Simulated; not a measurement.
# CHF2: results and run times by method

CHF2 has 4 atoms, and is taken here with a charge of −1 and with spin multiplicity 1. A run at the CCSD(T)/def2-TZVPPD level (134 basis functions) needed 9.5 s, on 2 threads of an AMD EPYC 7B13 (Zen 3). Every run below took under ten seconds.

Neighbour distances: C–F 1.33 Å. No bond of normal length joins CF2 and H, which come within 17.79 Å. Single points, run with an electronic-structure code. Settings: def2-TZVPPD (134 functions). Hardware for each run: 2 threads of an AMD EPYC 7B13 (Zen 3).
- PBE-D4: 0.85 s; energy −238.12762 hartree
- r²SCAN-D4: 2.2 s; energy −238.24789 hartree
- B3LYP-D4: 1.1 s; energy −238.35117 hartree
- PBE0-D4: 1.1 s; energy −238.09614 hartree, HOMO–LUMO gap 0.19 eV
- ωB97M-V: 4.7 s; energy −238.25117 hartree
- CCSD(T) (3 frozen orbitals): 9.5 s; energy −237.93368 hartree, correlation energy −0.70343 hartree

With matching settings and hardware, ωB97M-V took about 2.1 times as long as r²SCAN-D4, and CCSD(T) about 4.3 times. The highest filled level lies above zero in at least one run, where the extra charge is then held only by the finite basis.

The CCSD(T) run was launched with `dft run in.yaml --threads 2 --pin off --events-out ev --progress --plain --max-ram 4352MiB`.

Times are wall-clock times, each measured once on a host shared with other jobs, which makes it rough. The program was a development build of December 2026, and later builds may differ in speed. Unless noted, its times include a search for a lower state from other starts. Results belong to these settings; their convergence is not shown here.
